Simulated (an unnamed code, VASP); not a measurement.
# The cost of calculations on Cu6Cl6

The system is a slab of composition Cu6Cl6. A run at the HSE06 level (12 atoms, 4×3×1 k mesh) finished in 17 s in the unnamed code, on one NVIDIA H100 GPU and 2 threads of an AMD EPYC 7R13 (Zen 3).

Cell: 12 atoms, edges of 3.740, 5.290 and 22.351 Å, angles of 90°. Single points with forces, populations and analysis of states, computed with the unnamed code. Settings: a 4×3×1 k mesh; no spin polarisation. Each one ran with one NVIDIA H100 GPU and 2 threads of an AMD EPYC 7R13 (Zen 3).

| Method | Basis | Gap (eV) | Largest force (eV/Å) | Wall time |
| --- | --- | --- | --- | --- |
| r²SCAN | PAW, 500 eV | 1.86 | 0.266 | 6.1 s |
| HSE06 | PAW, 420 eV | 3.11 | 0.463 | 17 s |

No ratio is drawn from the two times, since the runs differ in settings.

The cell is the same as above. Single points with forces and stress, run with VASP 6.6.1. Settings: no spin polarisation.

| Method | Basis | k mesh | Gap (eV) | Largest force (eV/Å) | Hardware | Notes |
| --- | --- | --- | --- | --- | --- | --- |
| PBEsol | PAW (Cl, Cu), 520 eV | 6×4×1 | 1.55 | 0.026 | 1 MPI rank, AMD EPYC (Zen 5) | also fields on a grid |
| r²SCAN | PAW (Cl, Cu), 580 eV | 4×3×1 | 1.86 | 0.283 | 1 MPI rank, Intel Xeon |  |

The HSE06 run was launched with `dft run in.yaml --threads 2 --pin off --max-ram 19000MiB --runs-dir r --events-out ev --progress --plain --backend cuda --devices 0, --max-vram 18GiB`.

Times are wall-clock times, each measured once on a host shared with other jobs, which makes it rough. Other jobs may have used the GPU too. The unnamed code was a development build of December 2026, and later builds may differ in speed. Gaps lie between the cell's highest filled and lowest empty level on the k mesh. Results belong to these settings; their convergence is not shown here.
